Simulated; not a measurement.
# B2H4Se: results and run times by method

B2H4Se has 7 atoms, and is taken here as neutral and with spin multiplicity 1. A run at the CCSD(T)/def2-TZVPP level (166 basis functions) needed 30 s, on 2 threads of an Intel Xeon Platinum 8259CL (Cascade Lake). Every run below took under a minute.

Neighbour distances: B–Se 2.02 Å, B–B 1.50 Å, Se–H 1.48 to 1.51 Å, B–H 1.18 to 1.19 Å. Single points, run with an electronic-structure code. Settings: def2-TZVPP (166 functions). Hardware for each run: 2 threads of an Intel Xeon Platinum 8259CL (Cascade Lake).

| Method | Energy (hartree) | Correlation energy (hartree) | HOMO–LUMO gap (eV) | Wall time | Notes |
| --- | --- | --- | --- | --- | --- |
| PBE-D4 | −2453.10014 | – | – | 1.8 s |  |
| r²SCAN-D4 | −2453.49700 | – | – | 3.2 s |  |
| B3LYP-D4 | −2453.60113 | – | – | 2.4 s |  |
| PBE0-D4 | −2453.18737 | – | 3.80 | 2.3 s |  |
| ωB97M-V | −2453.36689 | – | – | 7.5 s |  |
| CCSD(T) | −2451.96528 | −0.55391 | – | 30 s | 11 frozen orbitals |

With matching settings and hardware, r²SCAN-D4 took about 1.8 times as long as PBE-D4, ωB97M-V about 4.3 times and CCSD(T) about 17 times.

The CCSD(T) run was launched with `dft run in.yaml --threads 2 --pin off --events-out ev --progress --plain --max-ram 4352MiB`.

Each time is the wall time of a single run on a host shared with other jobs, which makes it rough. The program was a development build of December 2026, and later builds may differ in speed. Unless noted, its times include a search for a lower state from other starts. The results hold for the settings shown, and need not be converged.
